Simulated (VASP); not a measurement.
# Timings for Al3C: PBE and r²SCAN

The system is a slab of composition Al3C. A run at the r²SCAN level (4 atoms, 9×9×1 k mesh) finished in 2.6 min in VASP, with 1 MPI rank on an Intel Xeon 6975P-C (Granite Rapids). Every run below took under five minutes.

Cell: 4 atoms, edges of 2.857, 2.857 and 19.675 Å, angles of 90°. Single point with forces and stress, computed with VASP 6.6.1. Settings: plane waves to 520 eV with PAW (Al, C); a 9×9×1 k mesh; no spin polarisation. PBE took 72 s with 1 MPI rank on an Intel Xeon Platinum 8481C (Sapphire Rapids). Result: no gap, largest force 0.077 eV/Å.

Another structure of this composition: 4 atoms, edges of 2.823, 2.823 and 19.601 Å, angles of 90°. Single point with forces and stress, computed with VASP 6.6.1. Settings: plane waves to 520 eV with PAW (Al, C); a 9×9×1 k mesh; no spin polarisation. r²SCAN took 2.6 min with 1 MPI rank on an Intel Xeon 6975P-C (Granite Rapids). Result: no gap, largest force 0.100 eV/Å.

The time of r²SCAN includes a first step with PBE, which took 36 s.

Each step of the r²SCAN run was launched with `mpirun -np 1 vasp_std > vasp.out`.

Times are wall-clock times, each measured once on a shared host, where other jobs can slow it. The results hold for the settings shown, and need not be converged.
